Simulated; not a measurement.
# Timings for Ni9Al9H2: PBE, r²SCAN and more

The system is a slab of composition Ni9Al9H2. A relaxation of the atoms at the r²SCAN level (20 atoms, 14×10×1 k mesh) needed 5.9 min, on 8 threads of an Arm Neoverse V1. Every run below took under ten minutes.

Starting cell: 20 atoms, edges of 2.887, 4.083 and 32.331 Å, angles of 90°. Relaxations of the atoms, computed with an electronic-structure code. Settings: a 14×10×1 k mesh; no spin polarisation.
- LDA (plane waves to 420 eV with PAW): 2.4 min on 8 threads of an Arm Neoverse V2; no gap
- PBE (plane waves to 420 eV with PAW): 2.2 min on 8 threads of an Arm Neoverse V2; no gap
- r²SCAN (plane waves to 500 eV with PAW): 5.9 min on 8 threads of an Arm Neoverse V1; no gap

No ratio to PBE is drawn for r²SCAN, since the runs differ in hardware and settings.

The r²SCAN run was launched with `dft run input.yaml --threads 8 --pin off --max-ram 20480MiB --backend cpu --events-out ev --progress --plain --runs-dir out`.

Each time is the wall time of a single run on a shared host, where other jobs can slow it. The program was a development build of December 2026, and later builds may differ in speed. Results belong to these settings; their convergence is not shown here.
